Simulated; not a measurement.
# CuSn7O15: results and run times by method

The system is a supercell of composition CuSn7O15 with a charge of +1 per cell. A run at the HSE06 level (23 atoms, 1×1×1 shifted k mesh) needed 24 s, on 8 threads of an Intel Xeon Platinum 8259CL (Cascade Lake), building on an earlier run. Every run below took under a minute.

Cell: 23 atoms, edges of 6.827, 6.827 and 6.476 Å, angles of 90°, 13.12 Å³ per atom. Single points with forces, run with an electronic-structure code. Settings: a 1×1×1 shifted k mesh; no spin polarisation. Each run used 8 threads of an Intel Xeon Platinum 8259CL (Cascade Lake).
- PBE (plane waves to 550 eV with PAW (an earlier set)): 4.0 s; gap 0.70 eV, largest force 0.006 eV/Å
- r²SCAN (plane waves to 500 eV with PAW (an earlier set)): 4.5 s; gap 0.99 eV, largest force 0.345 eV/Å
- HSE06 (plane waves to 420 eV with PAW (an earlier set); started from an earlier run; also populations and analysis of states): 24 s; gap 2.37 eV, largest force 0.720 eV/Å

No ratio to PBE is drawn for r²SCAN or HSE06, since the runs differ in settings.

The HSE06 run was launched with `dft run input.yaml --threads 8 --pin off --max-ram 18841MiB --backend cpu --events-out ev --progress --plain --runs-dir out`.

Each time is the wall time of a single run on a host shared with other jobs, which makes it rough. The times of the program are those of a development build of December 2026. Gaps lie between the cell's highest filled and lowest empty level on the k mesh. The 1×1×1 mesh is coarse, and a denser one would cost more. The results hold for the settings shown, and need not be converged.
